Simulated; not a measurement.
# How long does r²SCAN take for SnSi2H6?

SnSi2H6 (SMILES [SiH4].[SiH]#[SnH]) has 9 atoms, and is taken here as neutral and with spin multiplicity 1. A run at the r²SCAN-D4/def2-SVP level (92 basis functions) took 2.2 s, on 2 threads of an Intel Xeon Platinum 8259CL (Cascade Lake).

Neighbour distances: Sn–Si 2.58 Å, Sn–H 1.88 Å, Si–H 1.45 to 1.52 Å. No bond of normal length joins SiH4 and SnSiH2, which come within 2.83 Å. Single points, computed with an electronic-structure code. Each run used 2 threads of an Intel Xeon Platinum 8259CL (Cascade Lake).
- r²SCAN-D4 (def2-SVP, 92 functions; no search from other starts; core potential): 2.2 s; energy −796.61306 hartree, HOMO–LUMO gap 1.33 eV
- HF (STO-3G, 51 functions): 1.0 s; energy −6537.83479 hartree

No cost ratio is given, since the runs differ in settings.

The r²SCAN-D4/def2-SVP run was launched with `dft run input.yaml --threads 2 --pin off --max-ram 4350MiB --events-out events.jsonl --progress --plain --runs-dir runs`.

Times are wall-clock times, each measured once on a host shared with other jobs, which makes it rough. The program was a development build of December 2026, and later builds may differ in speed. Unless noted, its times include a search for a lower state from other starts. The results hold for the settings shown, and need not be converged.
